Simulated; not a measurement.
What PBE and r²SCAN cost for TiOCl

The system is a crystal of composition TiOCl. A run at the r²SCAN level (3 atoms, 12×12×6 k mesh) took 1.9 min, on 1 thread of an Intel Xeon at 2.5 GHz (Skylake/Cascade Lake).

Cell: 3 atoms, space group P3m1, edges of 3.235, 3.235 and 6.217 Å, angles of 90°, 90° and 120°, 18.79 Å³ per atom. Single points with forces, stress and populations, run with an electronic-structure code. Settings: a 12×12×6 k mesh; spin-polarised. Hardware for each run: 1 thread of an Intel Xeon at 2.5 GHz (Skylake/Cascade Lake).

Method  Basis        Gap (eV)  Pressure (GPa)  Largest force (eV/Å)  Net moment (μB)  Wall time  Notes
PBE     PAW, 420 eV  none      0.0             0.001                 1.00             3.0 min    also bands on a path, DOS, Bader charges and fields on a grid
r²SCAN  PAW, 500 eV  none      −1.3            0.238                 1.00             1.9 min

No cost ratio is given, since the runs differ in settings.

The r²SCAN run was launched with:
    dft run input.yaml --threads 1 --pin off --max-ram 2560MiB --backend cpu --events-out ev --progress --plain --runs-dir out

Times are wall-clock times, each measured once on a host shared with other jobs, which makes it rough. The times of the program are those of a development build of December 2026. With spin, its times can include a search for a lower state. Some runs may not have reached the lowest state. Results belong to these settings; their convergence is not shown here.
